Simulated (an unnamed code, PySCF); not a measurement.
# How long does PBE0 take for C4HFN2O?

C4HFN2O (SMILES N#Cc1cnoc1F) has 9 atoms, and is taken here as neutral and with spin multiplicity 1. An NMR calculation at the PBE0/pcSseg-1 level (141 basis functions) needed 6.6 s in PySCF, on 1 thread of an AMD EPYC 9R45 (Zen 5).

Neighbour distances include: C–F 1.31 Å, N–O 1.36 Å, C–O 1.33 Å, C–N 1.14 to 1.30 Å. Single points, run with the unnamed code. Each run used 2 threads of an AMD EPYC 7R13 (Zen 3).

| Method | Basis | Energy (hartree) | Notes |
| --- | --- | --- | --- |
| r²SCAN-D4 | def2-SVP (117 functions) | −436.95241 | no search from other starts |
| HF | STO-3G (41 functions) | −429.49419 |  |

Another geometry was used too. Neighbour distances include: N–O 1.36 Å, C–F 1.31 Å, C–O 1.33 Å, C–N 1.14 to 1.30 Å. NMR calculation, run with PySCF 2.14.0 (with in-house routines). Settings: pcSseg-1 (141 functions); density fitting. PBE0 took 6.6 s on 1 thread of an AMD EPYC 9R45 (Zen 5). Result: mean C shielding 53.0 ppm, mean H shielding 23.34 ppm, HOMO–LUMO gap 6.98 eV.

The r²SCAN-D4/def2-SVP run was launched with `dft run input.yaml --threads 2 --pin off --max-ram 4350MiB --events-out events.jsonl --progress --plain --runs-dir runs`.

Times are wall-clock times, each measured once on a shared host, where other jobs can slow it. Results belong to these settings; their convergence is not shown here.
